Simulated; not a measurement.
# Timings for SiPNH4: r²SCAN, CCSD(T) and more

SiPNH4 (SMILES [NH2+]=[SiH][PH]) has 7 atoms, and is taken here with a charge of +1 and with spin multiplicity 2. A run at the CCSD(T)/def2-SVP level (70 basis functions) took 3.6 s, on 1 thread of an Intel Xeon 6975P-C (Granite Rapids). Every run below took under ten seconds.

Neighbour distances include: Si–P 2.24 Å, Si–N 1.69 Å, P–H 1.45 Å, Si–H 1.48 Å. Single points, computed with an electronic-structure code. Settings: unrestricted. Each run used 1 thread of an Intel Xeon 6975P-C (Granite Rapids).

| Method | Basis | Energy (hartree) | Correlation energy (hartree) | Wall time | Notes |
| --- | --- | --- | --- | --- | --- |
| PBE0 | def2-TZVPD (159 functions) | −687.44527 | – | 4.8 s | also forces |
| MP2 | def2-TZVPP (171 functions) | −686.68622 | −0.43649 | 3.9 s | 11 frozen orbitals |
| CCSD(T) | def2-SVP (70 functions) | −686.36206 | −0.40527 | 3.6 s | 11 frozen orbitals |

No ratio to PBE0/def2-TZVPD is drawn for MP2/def2-TZVPP or CCSD(T)/def2-SVP, since the runs differ in settings.

Another geometry was used too. Neighbour distances include: Si–P 2.17 Å, Si–N 1.68 Å, P–H 1.41 Å, Si–H 1.45 Å. Single point, computed with an electronic-structure code. Settings: def2-SVP (70 functions); unrestricted; no search from other starts. r²SCAN-D4 took 1.6 s on 1 thread of an Intel Xeon 6975P-C (Granite Rapids). Result: energy −687.38967 hartree.

The CCSD(T)/def2-SVP run was launched with `dft run input.yaml --threads 1 --pin off --max-ram 2610MiB --events-out events.jsonl --progress --plain --runs-dir runs`.

Times are wall-clock times, each measured once on a shared host, where other jobs can slow it. The program was a development build of December 2026, and later builds may differ in speed. Unless noted, its times include a search for a lower state from other starts. Results belong to these settings; their convergence is not shown here.
